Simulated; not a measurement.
# Timings for CH3AlBrF: revPBE, CAM-B3LYP and more

CH3AlBrF has 7 atoms, and is taken here with a charge of +1 and with spin multiplicity 2. A run at the CAM-B3LYP/cc-pVTZ-DK level (179 basis functions) finished in 37 s, on 2 threads of an Arm Neoverse V1. Every run below took under a minute.

Neighbour distances include: Al–Br 2.56 Å, C–Br 2.10 Å, Al–C 1.99 Å, C–F 1.34 Å. Single points, run with an electronic-structure code. Each run used 2 threads of an Arm Neoverse V1.

| Method | Basis | Energy (hartree) | Wall time | Notes |
| --- | --- | --- | --- | --- |
| revPBE-D3(BJ) | cc-pVTZ (179 functions) | −2955.75595 | 23 s | unrestricted |
| CAM-B3LYP | cc-pVTZ-DK (179 functions) | −2988.76999 | 37 s | restricted open-shell; scalar-relativistic; also forces |
| ωB97 | def2-SVPD (132 functions) | −2955.55677 | 43 s | unrestricted; also forces |

No ratio to revPBE-D3(BJ)/cc-pVTZ is drawn for CAM-B3LYP/cc-pVTZ-DK or ωB97/def2-SVPD, since the runs differ in settings.

The CAM-B3LYP/cc-pVTZ-DK run was launched with `dft run in.yaml --threads 2 --pin off --events-out ev --progress --plain --max-ram 4352MiB`.

Each time is the wall time of a single run on a shared host, where other jobs can slow it. The program was a development build of December 2026, and later builds may differ in speed. Unless noted, its times include a search for a lower state from other starts. The results hold for the settings shown, and need not be converged.
